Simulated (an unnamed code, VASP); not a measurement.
# What r²SCAN cost for CdGeAs2

The system is a crystal of composition CdGeAs2. A relaxation of cell and atoms at the r²SCAN+rVV10 level (4 atoms, 6×6×4 k mesh) needed 10 min in VASP, with 1 MPI rank on an Intel Xeon.

Starting cell: 4 atoms, space group P4/mmm, edges of 3.884, 3.884 and 5.371 Å, angles of 90°, 20.26 Å³ per atom. Relaxation of cell and atoms, computed with VASP 6.6.1. Settings: plane waves to 550 eV with PAW (As, Cd, Ge_d); a 6×6×4 k mesh; no spin polarisation. r²SCAN+rVV10 took 10 min with 1 MPI rank on an Intel Xeon. Result: relaxed volume 20.59 Å³/atom, no gap.

The time of r²SCAN+rVV10 includes a first relaxation with PBE, which took 2.7 min.

Starting cell: 4 atoms, space group P4/mmm, edges of 4.233, 4.233 and 5.647 Å, angles of 90°, 25.30 Å³ per atom. Relaxation of cell and atoms, run with the unnamed code. Further output: fields on a grid. Settings: plane waves to 420 eV with PAW; a 6×6×4 k mesh; no spin polarisation. PBEsol result: relaxed volume 20.26 Å³/atom, no gap.

Each step of the r²SCAN+rVV10 run was launched with `mpirun -np 1 vasp_std > vasp.out`.

Times are wall-clock times, each measured once on a host shared with other jobs, which makes it rough. The results hold for the settings shown, and need not be converged.
